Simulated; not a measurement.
# C6H18Mo at 3 levels of theory: results, times and hardware

C6H18Mo has 25 atoms, and is taken here with a charge of +1 and with spin multiplicity 2. A run at the PBE0-D4/def2-TZVP level (334 basis functions) finished in 39 s, on 4 threads of an Arm Neoverse V2. Every run below took under five minutes.

Neighbour distances: Mo–C 2.11 to 2.19 Å, C–H 1.10 to 1.11 Å. Single points, run with an electronic-structure code. Settings: def2-TZVP (334 functions); unrestricted; no search from other starts; core potential. Hardware for each run: 4 threads of an Arm Neoverse V2.

| Method | Energy (hartree) | Wall time | Notes |
| --- | --- | --- | --- |
| PBE-D4 | −307.07081 | 11 s | started from an earlier run |
| PBE0-D4 | −307.04481 | 39 s |  |

No cost ratio is given, since the runs differ in settings.

The starting geometry is the same as above. Geometry optimisation, run with an electronic-structure code. Settings: def2-SVP (205 functions); unrestricted; no search from other starts; core potential. r²SCAN-D4 took 74 s on 4 threads of an Arm Neoverse V2. Result: energy −306.98171 hartree.

The PBE0-D4/def2-TZVP run was launched with `dft run in.yaml --threads 4 --pin off --events-out ev --progress --plain --max-ram 4787MiB`.

Each time is the wall time of a single run on a shared host, where other jobs can slow it. The program was a development build of December 2026, and later builds may differ in speed. The results hold for the settings shown, and need not be converged.
